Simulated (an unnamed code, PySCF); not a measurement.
# Timings for C5H7O: r²SCAN, CCSD(T) and more

C5H7O (SMILES C=CC(C)C#[O+]) has 13 atoms, and is taken here with a charge of +1 and with spin multiplicity 1. A run at the CCSD(T)/def2-SVP level (119 basis functions) needed 12 s in the unnamed code, on 2 threads of an Intel Xeon.

Neighbour distances: C–O 1.12 Å, C–C 1.33 to 1.54 Å, C–H 1.09 to 1.11 Å. Single points, computed with the unnamed code. Each one ran with 2 threads of an Intel Xeon.
- MP2 (def2-TZVPP, 284 functions; 6 frozen orbitals): 11 s; energy −269.10887 hartree, correlation energy −1.01868 hartree
- CCSD(T) (def2-SVP, 119 functions; 6 frozen orbitals): 12 s; energy −268.70091 hartree, correlation energy −0.92041 hartree

No cost ratio is given, since the runs differ in settings.

Another geometry was used too. Neighbour distances: C–O 1.12 Å, C–C 1.32 to 1.55 Å, C–H 1.08 to 1.10 Å. NMR calculation with fields on a grid, computed with PySCF 2.14.0 (with in-house routines). Settings: def2-SVPD (179 functions); density fitting; WP04. Result: mean C shielding 95.4 ppm, mean H shielding 27.62 ppm, HOMO–LUMO gap 4.50 eV.

Neighbour distances: C–O 1.12 Å, C–C 1.32 to 1.55 Å, C–H 1.08 to 1.10 Å. Single point, computed with the unnamed code. Settings: def2-SVP (119 functions); no search from other starts. r²SCAN-D4 took 3.3 s on 2 threads of an Intel Xeon. Result: energy −269.27944 hartree.

The CCSD(T)/def2-SVP run was launched with `dft run input.yaml --threads 2 --pin off --max-ram 4350MiB --events-out events.jsonl --progress --plain --runs-dir runs`.

Times are wall-clock times, each measured once on a shared host, where other jobs can slow it. The unnamed code was a development build of December 2026, and later builds may differ in speed. Unless noted, its times include a search for a lower state from other starts. The results hold for the settings shown, and need not be converged.
